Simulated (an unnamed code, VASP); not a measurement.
# SnSiO4 at 5 levels of theory: results, times and hardware

The system is a crystal of composition SnSiO4. A run at the HSE06 level (6 atoms, 4×4×6 k mesh) needed 1.8 min in the unnamed code, on one NVIDIA H100 GPU and 2 threads of an AMD EPYC 7R13 (Zen 3).

Cell: 6 atoms, space group Cmmm, edges of 4.481, 4.481 and 2.945 Å, angles of 90°, 90° and 91.6°, 9.85 Å³ per atom. Single points with forces, stress and bands on a path, computed with the unnamed code. Settings: no spin polarisation.
- PBE (plane waves to 420 eV with PAW; 6×6×8 mesh; also fields on a grid): 3.3 s on 2 threads of an AMD EPYC 7R13 (Zen 3); gap 2.28 eV, pressure 8.6 GPa, largest force 0.128 eV/Å
- r²SCAN (plane waves to 500 eV with PAW; 6×6×8 mesh): 5.5 s on 2 threads of an AMD EPYC 7R13 (Zen 3); gap 3.02 eV, pressure 0.0 GPa, largest force 0.000 eV/Å
- HSE06 (plane waves to 420 eV with PAW; 4×4×6 mesh; also fields on a grid): 1.8 min on one NVIDIA H100 GPU and 2 threads of an AMD EPYC 7R13 (Zen 3); gap 4.15 eV, pressure −1.7 GPa, largest force 0.114 eV/Å
- PBE0 (plane waves to 420 eV with PAW; 4×4×6 mesh): 42 s on one NVIDIA H100 GPU and 2 threads of an AMD EPYC 7R13 (Zen 3); gap 4.89 eV, pressure −1.8 GPa, largest force 0.112 eV/Å

No ratio to PBE is drawn for r²SCAN, HSE06 or PBE0, since the runs differ in hardware or settings.

Starting cell: 6 atoms, space group Cmmm, edges of 4.536, 4.536 and 2.976 Å, angles of 90°, 90° and 88.4°, 10.20 Å³ per atom. Relaxations of cell and atoms, computed with VASP 6.6.1. Settings: plane waves to 600 eV with PAW (O, Si, Sn_d); a 6×6×8 k mesh; no spin polarisation.
- PBEsol: relaxed volume 9.94 Å³/atom, gap 2.09 eV
- r²SCAN: relaxed volume 9.87 Å³/atom, gap 3.00 eV

The cell relaxes to 9.87 Å³ per atom with r²SCAN, against 9.94 with PBEsol.

Each step of the r²SCAN (VASP) run was launched with `mpirun -np 1 vasp_std > vasp.out`.

Times are wall-clock times, each measured once on a host shared with other jobs, which makes it rough. Other jobs may have used the GPU too. The unnamed code was a development build of December 2026, and later builds may differ in speed. Gaps are read on the k mesh, which can miss the band edges. The results hold for the settings shown, and need not be converged.
